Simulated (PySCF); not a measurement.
# C6H8NO: results and run times by method

C6H8NO (SMILES CC([O-])n1cccc1) has 16 atoms, and is taken here with a charge of −1 and with spin multiplicity 1. An NMR calculation at the PBE0/pcSseg-1 level (176 basis functions) took 38 s in PySCF, on 1 thread of an Arm Neoverse N1.

Neighbour distances: C–O 1.27 Å, C–N 1.35 to 1.56 Å, C–C 1.37 to 1.57 Å, C–H 1.07 to 1.15 Å. NMR calculations with field gradients, run with PySCF 2.14.0 (with in-house routines). Settings: density fitting. Each one ran with 1 thread of an Arm Neoverse N1.

| Method | Basis | Mean C shielding (ppm) | Mean H shielding (ppm) | HOMO–LUMO gap (eV) | Wall time | Notes |
| --- | --- | --- | --- | --- | --- | --- |
| PBE | ANO-RCC-VDZP (152 functions) | 96.1 | 27.07 | 2.64 | 3.1 min | also a triplet excitation |
| PBE0 | pcSseg-1 (176 functions) | 89.9 | 27.27 | 6.06 | 38 s |  |
| WP04 | pcSseg-1 (176 functions) | 77.2 | 27.79 | 5.04 | 41 s |  |

No ratio to PBE/ANO-RCC-VDZP is drawn for PBE0/pcSseg-1 or WP04/pcSseg-1, since the runs differ in settings.

Times are wall-clock times, each measured once on a host shared with other jobs, which makes it rough. The results hold for the settings shown, and need not be converged.
